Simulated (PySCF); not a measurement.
# C7H9OP: results and run times by method

C7H9OP (SMILES CC1CP1c1ccco1) has 18 atoms, and is taken here as neutral and with spin multiplicity 1. An NMR calculation at the B3LYP/pcSseg-1 level (205 basis functions) needed 37 s in PySCF, on 1 thread of an Intel Xeon Platinum 8488C (Sapphire Rapids).

Neighbour distances: C–P 1.82 to 1.87 Å, C–O 1.35 to 1.36 Å, C–C 1.36 to 1.51 Å, C–H 1.09 to 1.10 Å. NMR calculations, computed with PySCF 2.14.0 (with in-house routines). Settings: pcSseg-1 (205 functions); density fitting. Each one ran with 1 thread of an Intel Xeon Platinum 8488C (Sapphire Rapids).
- B3LYP: 37 s; mean C shielding 90.9 ppm, mean H shielding 28.22 ppm, HOMO–LUMO gap 5.58 eV
- PBE0 (continuum solvent, methanol): 40 s; mean C shielding 96.5 ppm, mean H shielding 27.86 ppm, HOMO–LUMO gap 5.96 eV

No cost ratio is given, since the runs differ in settings.

Times are wall-clock times, each measured once on a shared host, where other jobs can slow it. The results hold for the settings shown, and need not be converged.
